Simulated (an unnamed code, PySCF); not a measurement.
# AsBr3 at 15 levels of theory: results, times and hardware

AsBr3 (SMILES Br[As](Br)Br) has 4 atoms, and is taken here as neutral and with spin multiplicity 1. A run at the CCSD(T)/def2-TZVPP level (192 basis functions) finished in 87 s in the unnamed code, on 4 threads of an Arm Neoverse N1.

Neighbour distances: As–Br 2.33 Å. Single points, computed with the unnamed code. Hardware for each run: 4 threads of an Arm Neoverse N1.

| Method | Basis | Energy (hartree) | Correlation energy (hartree) | HOMO–LUMO gap (eV) | Dipole (D) | Wall time | Notes |
| --- | --- | --- | --- | --- | --- | --- | --- |
| LDA | def2-TZVPP (192 functions) | −9944.50172 | – | 3.81 | – | 2.0 s |  |
| BLYP-D4 | def2-TZVPP (192 functions) | −9958.59120 | – | 3.84 | – | 3.3 s |  |
| B97M-V | def2-TZVPP (192 functions) | −9956.64000 | – | 4.45 | – | 16 s |  |
| r²SCAN-D4 | def2-TZVPP (192 functions) | −9958.39504 | – | 4.29 | 1.07 | 9.5 s | also forces |
| HSE06-D4 | def2-TZVPP (192 functions) | −9957.30420 | – | 5.01 | – | 8.0 s |  |
| PBE0-D4 | def2-TZVPP (192 functions) | −9957.28832 | – | 5.76 | – | 7.5 s |  |
| ωB97X-V | def2-TZVPP (192 functions) | −9957.52245 | – | 9.90 | – | 19 s |  |
| B2PLYP | def2-TZVPP (192 functions) | −9956.92159 | – | – | – | 11 s | 36 frozen orbitals |
| MP2 | def2-QZVPP (356 functions) | −9954.05438 | −2.31907 | – | – | 40 s | 36 frozen orbitals |
| RPA@PBE | def2-TZVPP (192 functions) | −9953.05535 | −1.58951 | – | – | 7.5 s | 36 frozen orbitals |
| CCSD(T) | def2-TZVPP (192 functions) | −9952.67165 | −1.13090 | – | – | 87 s | 36 frozen orbitals |

At the same numerical settings on the same kind of machine, B2PLYP/def2-TZVPP took about 5.5 times as long as LDA/def2-TZVPP, RPA@PBE/def2-TZVPP about 3.7 times and CCSD(T)/def2-TZVPP about 43 times. No ratio to LDA/def2-TZVPP is drawn for r²SCAN-D4/def2-TZVPP or MP2/def2-QZVPP, since the runs differ in settings.

Neighbour distances at the start: As–Br 2.37 Å. Geometry optimisations, run with the unnamed code.

| Method | Basis | Energy (hartree) | Dipole (D) | Wall time | Hardware | Notes |
| --- | --- | --- | --- | --- | --- | --- |
| LDA | def2-SVP (128 functions) | −9943.26828 | 1.05 | 8.2 s | 2 threads, Intel Xeon Platinum 8259CL (Cascade Lake) |  |
| r²SCAN-D4 | def2-TZVPP (192 functions) | −9958.39516 | 1.09 | 27 s | 4 threads, Intel Xeon at 2.7 GHz |  |
| HF | def2-SVP (128 functions) | −9950.30491 | 1.44 | 26 s | 2 threads, Intel Xeon Platinum 8259CL (Cascade Lake) |  |
| B3LYP-D4 | def2-TZVPP (192 functions) | −9958.57983 | 1.29 | 33 s | 4 threads, Intel Xeon at 2.7 GHz |  |
| B2PLYP | def2-TZVPP (192 functions) | −9956.92173 | – | 2.0 min | 4 threads, Intel Xeon at 2.7 GHz | 36 frozen orbitals |

No ratio to LDA/def2-SVP is drawn for r²SCAN-D4/def2-TZVPP, B3LYP-D4/def2-TZVPP or B2PLYP/def2-TZVPP, since the runs differ in hardware and settings.

Another geometry was used too. Neighbour distances: As–Br 2.34 Å. Single points, computed with PySCF 2.14.0. Each run used 1 thread of an Intel Xeon at 2.7 GHz.

| Method | Basis | Energy (hartree) | Correlation energy (hartree) | HOMO–LUMO gap (eV) | Dipole (D) | Notes |
| --- | --- | --- | --- | --- | --- | --- |
| SVWN5 | def2-SVP (128 functions) | −9943.32454 | – | 3.85 | 1.10 | also forces |
| HF | def2-SVP (128 functions) | −9950.30490 | – | 11.69 | 1.44 | also forces |
| PBE0 | def2-SVP (128 functions) | −9956.06230 | – | 5.81 | 1.24 | also forces |
| MP2 | pcseg-1 (108 functions) | −9950.71845 | −0.47682 | – | – | 36 frozen orbitals; also forces |
| CCSD(T) | STO-3G (72 functions) | −9843.45485 | −0.06425 | – | – | 36 frozen orbitals |

The CCSD(T)/def2-TZVPP run was launched with `dft run in.yaml --threads 4 --pin off --events-out ev --progress --plain --max-ram 10444MiB`.

Each time is the wall time of a single run on a shared host, where other jobs can slow it. The unnamed code was a development build of December 2026, and later builds may differ in speed. Unless noted, its times include a search for a lower state from other starts. The results hold for the settings shown, and need not be converged.
